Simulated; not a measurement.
# Timings for Be7: PBE, CCSD(T) and more

Be7 has 7 atoms, and is taken here with a charge of +1 and with spin multiplicity 2. A run at the CCSD(T)/def2-TZVPP level (133 basis functions) needed 61 s, on 4 threads of an Arm Neoverse V2, building on an earlier run. Every run below took under five minutes.

Neighbour distances: Be–Be 2.01 to 2.36 Å. Single points, run with an electronic-structure code. Settings: unrestricted; no search from other starts. Hardware for each run: 4 threads of an Arm Neoverse V2.

| Method | Basis | Energy (hartree) | Correlation energy (hartree) | Wall time | Notes |
| --- | --- | --- | --- | --- | --- |
| LDA | def2-TZVP (133 functions) | −101.34137 | – | 1.0 s | started from an earlier run |
| PBE | def2-TZVP (133 functions) | −102.56763 | – | 2.1 s | started from an earlier run |
| r²SCAN | def2-TZVP (133 functions) | −102.72043 | – | 7.5 s | started from an earlier run |
| HF | 6-31G (63 functions) | −101.95347 | – | 0.35 s |  |
| BHLYP | def2-TZVP (133 functions) | −102.70439 | – | 4.4 s | started from an earlier run |
| PBE0 | def2-TZVP (133 functions) | −102.59912 | – | 4.0 s | started from an earlier run |
| ωB97X-V | def2-TZVP (133 functions) | −102.71798 | – | 20 s | started from an earlier run |
| PBE-QIDH | def2-TZVP (133 functions) | −102.59793 | – | 3.4 s | no frozen orbitals; started from an earlier run |
| MP2 | def2-TZVP (133 functions) | −102.44370 | −0.44604 | 1.0 s | no frozen orbitals; started from an earlier run |
| RPA@PBE | def2-TZVP (133 functions) | −102.87954 | −0.92936 | 2.7 s | no frozen orbitals; started from an earlier run |
| CCSD(T) | def2-TZVPP (133 functions) | −102.53424 | −0.53658 | 61 s | no frozen orbitals; started from an earlier run |

No ratio to PBE/def2-TZVP is drawn for the higher levels, because of different settings or a start from an earlier run. ⟨S²⟩ of the unrestricted determinant reaches 2.76, against 0.75 for a pure spin state. The T1 diagnostic reaches 0.068, so coupled cluster is less dependable here than usual.

The CCSD(T)/def2-TZVPP run was launched with `dft run in.yaml --threads 4 --pin off --events-out ev --progress --plain --max-ram 3916MiB`.

Times are wall-clock times, each measured once on a host shared with other jobs, which makes it rough. The program was a development build of December 2026, and later builds may differ in speed. The results hold for the settings shown, and need not be converged.
